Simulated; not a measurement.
# C3H8BN: results and run times by method

C3H8BN (SMILES [NH2+]=C1[BH2-]CC1) has 13 atoms, and is taken here as neutral and with spin multiplicity 1. A run at the CCSD(T)/def2-SVP level (110 basis functions) needed 5.4 s, on 2 threads of an Intel Xeon 6975P-C (Granite Rapids). Every run below took under ten seconds.

Neighbour distances include: C–N 1.33 Å, C–C 1.49 to 1.56 Å, B–C 1.58 to 1.73 Å, N–H 1.02 Å. Single points, computed with an electronic-structure code. Each one ran with 2 threads of an Intel Xeon 6975P-C (Granite Rapids).

| Method | Basis | Energy (hartree) | Correlation energy (hartree) | Wall time | Notes |
| --- | --- | --- | --- | --- | --- |
| MP2 | def2-TZVPP (267 functions) | −198.23270 | −0.83099 | 4.5 s | 5 frozen orbitals |
| CCSD(T) | def2-SVP (110 functions) | −197.94575 | −0.76146 | 5.4 s | 5 frozen orbitals |

No ratio is drawn from the two times, since the runs differ in settings.

The CCSD(T)/def2-SVP run was launched with `dft run input.yaml --threads 2 --pin off --max-ram 5220MiB --events-out events.jsonl --progress --plain --runs-dir runs`.

Each time is the wall time of a single run on a shared host, where other jobs can slow it. The times of the program are those of a development build of December 2026. Unless noted, its times include a search for a lower state from other starts. The results hold for the settings shown, and need not be converged.
